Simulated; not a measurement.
# How long does PBE0 take for C3H4Zn?

C3H4Zn has 8 atoms, and is taken here with a charge of −1 and with spin multiplicity 2. A run at the PBE0-D4/def2-TZVPD level (198 basis functions) needed 81 s, on 4 threads of an Intel Xeon at 2.5 GHz, building on an earlier run. Every run below took under five minutes.

Neighbour distances: Zn–C 1.90 to 1.94 Å, C–C 1.22 Å, C–H 1.08 to 1.10 Å. Single points, run with an electronic-structure code. Settings: def2-TZVPD (198 functions); unrestricted; no search from other starts; started from an earlier run. Hardware for each run: 4 threads of an Intel Xeon at 2.5 GHz.
- PBE-D4: 22 s; energy −1895.65768 hartree
- r²SCAN-D4: 38 s; energy −1895.99022 hartree
- PBE0-D4: 81 s; energy −1895.68074 hartree

No ratio to PBE-D4 is drawn for r²SCAN-D4 or PBE0-D4, because of a start from an earlier run. The highest filled level lies above zero in at least one run, where the extra charge is then held only by the finite basis.

The PBE0-D4 run was launched with `dft run in.yaml --threads 4 --pin off --events-out ev --progress --plain --max-ram 3916MiB`.

Each time is the wall time of a single run on a host shared with other jobs, which makes it rough. The times of the program are those of a development build of December 2026. The results hold for the settings shown, and need not be converged.
